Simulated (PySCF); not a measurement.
# What PBE0 and B3LYP cost for C11H14

C11H14 (SMILES CCC1CCc2ccccc21) has 25 atoms, and is taken here as neutral and with spin multiplicity 1. An NMR calculation at the B3LYP/pcSseg-1 level (257 basis functions) took 32 s in PySCF, on 2 threads of an Intel Xeon Platinum 8488C (Sapphire Rapids). Every run below took under five minutes.

Neighbour distances: C–C 1.39 to 1.54 Å, C–H 1.09 to 1.11 Å. NMR calculations, run with PySCF 2.14.0 (with in-house routines). Settings: pcSseg-1 (257 functions); density fitting.

| Method | Mean C shielding (ppm) | Mean H shielding (ppm) | HOMO–LUMO gap (eV) | Wall time | Hardware | Notes |
| --- | --- | --- | --- | --- | --- | --- |
| B3LYP | 88.6 | 28.03 | 6.15 | 32 s | 2 threads, Intel Xeon Platinum 8488C (Sapphire Rapids) |  |
| PBE0 | 94.7 | 27.78 | 6.54 | 97 s | 1 thread, Intel Xeon Platinum 8259CL (Cascade Lake) | continuum solvent, tetrahydrofuran |

No cost ratio is given, since the runs differ in hardware and settings.

Each time is the wall time of a single run on a host shared with other jobs, which makes it rough. The results hold for the settings shown, and need not be converged.
